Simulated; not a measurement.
# What BLYP and CCSD(T) cost for CH4FNSSi

CH4FNSSi (SMILES F[Si]1(S)CN1) has 9 atoms, and is taken here as neutral and with spin multiplicity 1. A run at the CCSD(T)/def2-TZVPP level (233 basis functions) took 1.9 min, on 4 threads of an Arm Neoverse V1. Every run below took under five minutes.

Neighbour distances include: Si–S 2.10 Å, Si–F 1.59 Å, Si–N 1.66 Å, Si–C 1.82 Å. Single points, computed with an electronic-structure code. Hardware for each run: 4 threads of an Arm Neoverse V1.

| Method | Basis | Energy (hartree) | Correlation energy (hartree) | HOMO–LUMO gap (eV) | Dipole (D) | Wall time | Notes |
| --- | --- | --- | --- | --- | --- | --- | --- |
| BLYP-D4 | def2-TZVPP (233 functions) | −882.93682 | – | 5.08 | – | 2.3 s |  |
| revPBE-D4 | def2-TZVPP (233 functions) | −882.79477 | – | 5.13 | – | 2.5 s |  |
| B97M-V | def2-TZVPP (233 functions) | −882.75341 | – | 5.68 | – | 9.5 s |  |
| r²SCAN-D4 | def2-TZVPP (233 functions) | −882.82697 | – | 5.67 | 1.62 | 6.0 s | also forces |
| HSE06-D4 | def2-TZVPP (233 functions) | −882.48820 | – | 6.67 | – | 4.8 s |  |
| PBE0-D4 | def2-TZVPP (233 functions) | −882.51149 | – | 7.46 | – | 4.0 s |  |
| ωB97X-V | def2-TZVPP (233 functions) | −882.80151 | – | 12.00 | – | 8.5 s |  |
| B2PLYP | def2-TZVPP (233 functions) | −882.59307 | – | – | – | 6.0 s | 13 frozen orbitals |
| MP2 | def2-QZVPP (431 functions) | −881.74232 | −0.98851 | – | – | 28 s | 13 frozen orbitals |
| RPA@PBE | def2-TZVPP (233 functions) | −882.12192 | −1.45988 | – | – | 7.0 s | 13 frozen orbitals |
| CCSD(T) | def2-TZVPP (233 functions) | −881.71041 | −0.98646 | – | – | 1.9 min | 13 frozen orbitals |

At the same numerical settings on the same kind of machine, ωB97X-V/def2-TZVPP took about 0.90 times as long as B97M-V/def2-TZVPP, B2PLYP/def2-TZVPP about 0.63 times and CCSD(T)/def2-TZVPP about 12 times. A ratio under one can come from fewer iterations or a quieter host. No ratio to B97M-V/def2-TZVPP is drawn for the other higher levels, because of different settings or possibly different loads on the hosts.

The CCSD(T)/def2-TZVPP run was launched with `dft run in.yaml --threads 4 --pin off --events-out ev --progress --plain --max-ram 10444MiB`.

Each time is the wall time of a single run on a host shared with other jobs, which makes it rough. The program was a development build of December 2026, and later builds may differ in speed. Unless noted, its times include a search for a lower state from other starts. Results belong to these settings; their convergence is not shown here.
